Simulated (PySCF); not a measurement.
# Timings for C11H14O: KT2 and PBE0

C11H14O (SMILES C#Cc1ccoc1C(C)C(C)C) has 26 atoms, and is taken here as neutral and with spin multiplicity 1. An NMR calculation at the PBE0/pcSseg-1 level (274 basis functions) took 27 s in PySCF, on 2 threads of an AMD EPYC 9R45 (Zen 5). Every run below took under a minute.

Neighbour distances: C–O 1.35 Å, C–C 1.21 to 1.55 Å, C–H 1.07 to 1.11 Å. NMR calculations, computed with PySCF 2.14.0 (with in-house routines). Settings: pcSseg-1 (274 functions); density fitting. Each one ran with 2 threads of an AMD EPYC 9R45 (Zen 5).

| Method | Mean C shielding (ppm) | Mean H shielding (ppm) | HOMO–LUMO gap (eV) | Wall time | Notes |
| --- | --- | --- | --- | --- | --- |
| KT2 | 109.4 | 28.98 | 4.18 | 36 s |  |
| PBE0 | 106.5 | 29.10 | 6.10 | 27 s | also field gradients |

No ratio is drawn from the two times, since the runs differ in settings.

Each time is the wall time of a single run on a shared host, where other jobs can slow it. Results belong to these settings; their convergence is not shown here.
